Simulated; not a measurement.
# How long does CCSD(T) take for Al2B3?

Al2B3 has 5 atoms, and is taken here with a charge of +1 and with spin multiplicity 1. A run at the CCSD(T)/def2-TZVPP level (177 basis functions) needed 15 s, on 4 threads of an Arm Neoverse V1, building on an earlier run. Every run below took under a minute.

Neighbour distances: Al–Al 2.58 Å, Al–B 2.02 to 2.43 Å, B–B 1.54 to 1.77 Å. Single points, run with an electronic-structure code. Settings: no search from other starts. Each run used 4 threads of an Arm Neoverse V1.

| Method | Basis | Energy (hartree) | Correlation energy (hartree) | HOMO–LUMO gap (eV) | Wall time | Notes |
| --- | --- | --- | --- | --- | --- | --- |
| PBE-D4 | def2-TZVP (167 functions) | −558.60325 | – | 0.52 | 1.2 s | started from an earlier run |
| r²SCAN-D4 | def2-TZVP (167 functions) | −558.86576 | – | 0.64 | 2.7 s | started from an earlier run |
| PBE0-D4 | def2-TZVP (167 functions) | −558.63566 | – | 1.91 | 1.6 s |  |
| CCSD(T) | def2-TZVPP (177 functions) | −557.88755 | −0.48177 | – | 15 s | 13 frozen orbitals; started from an earlier run |

No ratio to PBE-D4/def2-TZVP is drawn for r²SCAN-D4/def2-TZVP, PBE0-D4/def2-TZVP or CCSD(T)/def2-TZVPP, because of different settings or a start from an earlier run. The T1 diagnostic reaches 0.052, so coupled cluster is less dependable here than usual.

The CCSD(T)/def2-TZVPP run was launched with `dft run in.yaml --threads 4 --pin off --events-out ev --progress --plain --max-ram 4787MiB`.

Times are wall-clock times, each measured once on a shared host, where other jobs can slow it. The program was a development build of December 2026, and later builds may differ in speed. The results hold for the settings shown, and need not be converged.
